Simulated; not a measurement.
# What PBE and CCSD(T) cost for C3H5F3

C3H5F3 has 11 atoms, and is taken here with a charge of +1 and with spin multiplicity 2. A run at the CCSD(T)/def2-TZVPP level (256 basis functions) took 39 s, on one NVIDIA H100 GPU and 2 threads of an AMD EPYC 7R13 (Zen 3).

Neighbour distances: C–F 1.34 Å, C–C 1.50 to 1.52 Å, C–H 1.09 Å. Single points, run with an electronic-structure code. Settings: unrestricted.

| Method | Basis | Energy (hartree) | Correlation energy (hartree) | Wall time | Hardware | Notes |
| --- | --- | --- | --- | --- | --- | --- |
| PBE-D4 | def2-TZVPP (256 functions) | −416.18819 | – | 22 s | 2 threads, AMD EPYC 7R13 (Zen 3) |  |
| r²SCAN-D4 | def2-TZVPP (256 functions) | −416.42487 | – | 42 s | 2 threads, AMD EPYC 7R13 (Zen 3) |  |
| B3LYP-D4 | def2-TZVPP (256 functions) | −416.61266 | – | 41 s | 2 threads, AMD EPYC 7R13 (Zen 3) |  |
| PBE0-D4 | def2-TZVPP (256 functions) | −416.18054 | – | 38 s | 2 threads, AMD EPYC 7R13 (Zen 3) |  |
| ωB97M-V | def2-TZVPP (256 functions) | −416.46261 | – | 92 s | 2 threads, AMD EPYC 7R13 (Zen 3) |  |
| B2PLYP | def2-TZVPP (256 functions) | −416.32574 | – | 44 s | 2 threads, AMD EPYC 7R13 (Zen 3) | 6 frozen orbitals |
| MP2 | def2-QZVPP (492 functions) | −415.89699 | −1.31681 | 15 s | 1 × NVIDIA H100 + 2 threads, AMD EPYC 7R13 (Zen 3) | 6 frozen orbitals |
| CCSD(T) | def2-TZVPP (256 functions) | −415.85207 | −1.29049 | 39 s | 1 × NVIDIA H100 + 2 threads, AMD EPYC 7R13 (Zen 3) | 6 frozen orbitals |

No ratio to PBE-D4/def2-TZVPP is drawn for the higher levels, because of different hardware or settings or searches for a lower state.

The CCSD(T)/def2-TZVPP run was launched with `dft run in.yaml --threads 2 --pin off --events-out ev --progress --plain --max-ram 22528MiB --backend cuda --devices 0, --max-vram 18GiB`.

Times are wall-clock times, each measured once on a shared host, where other jobs can slow it. Other jobs may have used the GPU too. The times of the program are those of a development build of December 2026. Unless noted, its times include a search for a lower state from other starts. Results belong to these settings; their convergence is not shown here.
